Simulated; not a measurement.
# MoTe2: results and run times by method

The system is a crystal of composition MoTe2. A relaxation of cell and atoms at the r²SCAN level (12 atoms, 10×6×4 k mesh) took 26 min, on 8 threads of an Arm Neoverse V1.

Starting cell: 12 atoms, space group Pmn2_1, edges of 3.470, 6.333 and 13.274 Å, angles of 90°, 24.31 Å³ per atom. Relaxations of cell and atoms, run with an electronic-structure code. Settings: a 10×6×4 k mesh; no spin polarisation. Hardware for each run: 8 threads of an Arm Neoverse V1.

| Method | Basis | Relaxed volume (Å³/atom) | Gap (eV) | Wall time | Notes |
| --- | --- | --- | --- | --- | --- |
| LDA | PAW, 420 eV | 24.06 | none | 5.0 min |  |
| PBE | PAW, 420 eV | 29.04 | none | 14 min |  |
| r²SCAN | PAW, 500 eV | 27.57 | none | 26 min | also fields on a grid |

No ratio to PBE is drawn for r²SCAN, since the runs differ in settings.

The r²SCAN run was launched with `dft run input.yaml --threads 8 --pin off --max-ram 22528MiB --backend cpu --events-out ev --progress --plain --runs-dir out`.

Times are wall-clock times, each measured once on a shared host, where other jobs can slow it. The times of the program are those of a development build of December 2026. The results hold for the settings shown, and need not be converged.
